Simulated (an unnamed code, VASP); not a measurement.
# Ge28H26 at 2 levels of theory: results, times and hardware

The system is a wire of composition Ge28H26. A run at the HSE06 level (54 atoms, 1×1×2 k mesh) needed 53 s in the unnamed code, on one NVIDIA GB200 GPU and 8 threads of an Arm Neoverse V2.

Cell: 54 atoms, edges of 19.400, 19.400 and 9.830 Å, angles of 90°. Single point with forces, populations and analysis of states, computed with the unnamed code. Settings: plane waves to 420 eV with PAW; a 1×1×2 k mesh; no spin polarisation. HSE06 took 53 s on one NVIDIA GB200 GPU and 8 threads of an Arm Neoverse V2. Result: gap 3.23 eV, largest force 0.239 eV/Å.

The cell is the same as above. Single point with forces and stress, run with VASP 6.6.1. Settings: plane waves to 520 eV with PAW (Ge_d, H); a 1×1×3 k mesh; no spin polarisation. PBEsol result: gap 2.48 eV, largest force 0.031 eV/Å.

The HSE06 run was launched with `dft run in.yaml --threads 8 --pin off --max-ram 118750MiB --runs-dir r --events-out ev --progress --plain --backend cuda --devices 0, --max-vram 170GiB`.

Each time is the wall time of a single run on a shared host, where other jobs can slow it. Other jobs may have used the GPU too. The times of the unnamed code are those of a development build of December 2026. Gaps lie between the cell's highest filled and lowest empty level on the k mesh. The results hold for the settings shown, and need not be converged.
